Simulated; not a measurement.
# How long does r²SCAN take for LiGaBr4?

The system is a crystal of composition LiGaBr4. A run at the r²SCAN level (6 atoms, 6×6×6 k mesh) finished in 39 s, on 1 thread of an Arm Neoverse V1. Every run below took under a minute.

Starting cell: 6 atoms, space group R3, edges of 5.921 Å, angles of 89.1°, 34.58 Å³ per atom. Relaxation of cell and atoms, computed with an electronic-structure code. Settings: plane waves to 420 eV with PAW; a 3×3×3 k mesh; no spin polarisation. PBE took 31 s on 1 thread of an Arm Neoverse V1. Result: relaxed volume 31.66 Å³/atom, gap 2.72 eV.

Another cell: 6 atoms, space group R3m, edges of 5.784 Å, angles of 85.8°, 32.01 Å³ per atom. Single point with forces and stress, computed with an electronic-structure code. Settings: plane waves to 500 eV with PAW; a 6×6×6 k mesh; no spin polarisation. r²SCAN took 39 s on 1 thread of an Arm Neoverse V1. Result: gap 3.23 eV, pressure −1.1 GPa, largest force 0.270 eV/Å.

The r²SCAN run was launched with `dft run input.yaml --threads 1 --pin off --max-ram 2560MiB --backend cpu --events-out ev --progress --plain --runs-dir out`.

Each time is the wall time of a single run on a host shared with other jobs, which makes it rough. The program was a development build of December 2026, and later builds may differ in speed. Gaps are read on the k mesh, which can miss the band edges. The results hold for the settings shown, and need not be converged.
